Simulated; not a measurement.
# The cost of calculations on C3H2F

C3H2F (SMILES [CH-]=C=CF) has 6 atoms, and is taken here with a charge of −1 and with spin multiplicity 1. A run at the CCSD(T)/def2-SVPD level (99 basis functions) took 16 s, on 1 thread of an Intel Xeon at 2.5 GHz (Skylake/Cascade Lake). Every run below took under a minute.

Neighbour distances: C–F 1.41 Å, C–C 1.30 to 1.33 Å, C–H 1.09 to 1.11 Å. Single points, computed with an electronic-structure code. Each run used 1 thread of an Intel Xeon at 2.5 GHz (Skylake/Cascade Lake).
- PBE0 (def2-TZVPD, 169 functions; also forces): 7.8 s; energy −215.11674 hartree, HOMO–LUMO gap 3.97 eV
- MP2 (def2-TZVPPD, 185 functions; 4 frozen orbitals): 8.7 s; energy −214.89926 hartree, correlation energy −0.73171 hartree
- CCSD(T) (def2-SVPD, 99 functions; 4 frozen orbitals): 16 s; energy −214.57556 hartree, correlation energy −0.65467 hartree

No ratio to PBE0/def2-TZVPD is drawn for MP2/def2-TZVPPD or CCSD(T)/def2-SVPD, since the runs differ in settings. The highest filled level lies above zero in at least one run, where the extra charge is then held only by the finite basis.

Another geometry was used too. Neighbour distances: C–F 1.46 Å, C–C 1.25 to 1.35 Å, C–H 1.08 to 1.09 Å. Single point, computed with an electronic-structure code. Settings: def2-SVPD (99 functions); no search from other starts. r²SCAN-D4 took 3.3 s on 1 thread of an Intel Xeon at 2.5 GHz (Skylake/Cascade Lake). Result: energy −214.99635 hartree.

The CCSD(T)/def2-SVPD run was launched with `dft run input.yaml --threads 1 --pin off --max-ram 2610MiB --events-out events.jsonl --progress --plain --runs-dir runs`.

Each time is the wall time of a single run on a shared host, where other jobs can slow it. The program was a development build of December 2026, and later builds may differ in speed. Unless noted, its times include a search for a lower state from other starts. The results hold for the settings shown, and need not be converged.
